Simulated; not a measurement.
# Timings for CH4FNOS: PBEsol and B2GP-PLYP

CH4FNOS has 9 atoms, and is taken here with a charge of +1 and with spin multiplicity 2. A run at the B2GP-PLYP/x2c-TZVPPall level (222 basis functions) finished in 15 s, on 4 threads of an Intel Xeon Platinum 8488C (Sapphire Rapids). Every run below took under a minute.

Neighbour distances include: C–S 1.83 Å, C–F 1.38 Å, C–O 1.37 Å, C–N 1.42 Å. Single points, computed with an electronic-structure code. Each one ran with 4 threads of an Intel Xeon Platinum 8488C (Sapphire Rapids).

| Method | Basis | Energy (hartree) | Wall time | Notes |
| --- | --- | --- | --- | --- |
| PBEsol-D4 | cc-pVDZ (94 functions) | −666.19900 | 8.5 s | restricted open-shell |
| B2GP-PLYP | x2c-TZVPPall (222 functions) | −669.17194 | 15 s | 9 frozen orbitals; unrestricted |

No cost ratio is given, since the runs differ in settings.

The B2GP-PLYP/x2c-TZVPPall run was launched with `dft run in.yaml --threads 4 --pin off --events-out ev --progress --plain --max-ram 10444MiB`.

Each time is the wall time of a single run on a host shared with other jobs, which makes it rough. The program was a development build of December 2026, and later builds may differ in speed. Unless noted, its times include a search for a lower state from other starts. The results hold for the settings shown, and need not be converged.
